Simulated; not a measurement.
# The cost of calculations on BPNH6Cl

BPNH6Cl has 10 atoms, and is taken here as neutral and with spin multiplicity 1. A geometry optimisation at the B3LYP-D4/6-31G* level (80 basis functions) finished in 85 s, on 1 thread of an Arm Neoverse V1. Every run below took under five minutes.

Neighbour distances at the start include: B–Cl 1.77 Å, B–P 1.92 Å, P–H 1.42 Å, N–H 1.02 to 1.04 Å. No bond of normal length joins BPH3Cl and NH3, which come within 2.63 Å. Geometry optimisation, computed with an electronic-structure code. Settings: 6-31G* (80 functions). B3LYP-D4 took 85 s on 1 thread of an Arm Neoverse V1. Result: energy −884.83439 hartree, dipole 5.74 D.

Neighbour distances at the start include: B–Cl 1.78 Å, B–P 1.92 Å, P–H 1.44 Å, N–H 1.03 to 1.04 Å. No bond of normal length joins BPH3Cl and NH3, which come within 2.12 Å. Geometry optimisation, run with an electronic-structure code. Settings: def2-SVP (94 functions). BLYP took 37 s on 2 threads of an Arm Neoverse V1. Result: energy −884.44596 hartree, dipole 6.43 D.

The B3LYP-D4/6-31G* run was launched with `dft run input.yaml --threads 1 --pin off --max-ram 2048MiB --backend cpu --events-out ev --progress --plain --runs-dir out`.

Each time is the wall time of a single run on a shared host, where other jobs can slow it. The times of the program are those of a development build of December 2026. Unless noted, its times include a search for a lower state from other starts. The results hold for the settings shown, and need not be converged.
